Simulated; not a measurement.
# CH3AlCa: results and run times by method

CH3AlCa has 6 atoms, and is taken here as neutral and with spin multiplicity 1. A run at the r²SCAN-D4/def2-SVP level (71 basis functions) took 1.5 s, on 2 threads of an Intel Xeon at 2.7 GHz. Every run below took under ten seconds.

Neighbour distances include: Ca–Al 2.94 Å, Ca–C 2.26 Å, Al–C 1.94 Å, Al–H 1.58 to 1.67 Å. Single points, run with an electronic-structure code. Each one ran with 2 threads of an Intel Xeon at 2.7 GHz.
- r²SCAN-D4 (def2-SVP, 71 functions; no search from other starts): 1.5 s; energy −959.52396 hartree
- HF (STO-3G, 30 functions): 0.25 s; energy −947.91004 hartree

No cost ratio is given, since the runs differ in settings.

The r²SCAN-D4/def2-SVP run was launched with `dft run input.yaml --threads 2 --pin off --max-ram 4350MiB --events-out events.jsonl --progress --plain --runs-dir runs`.

Times are wall-clock times, each measured once on a host shared with other jobs, which makes it rough. The program was a development build of December 2026, and later builds may differ in speed. Unless noted, its times include a search for a lower state from other starts. The results hold for the settings shown, and need not be converged.
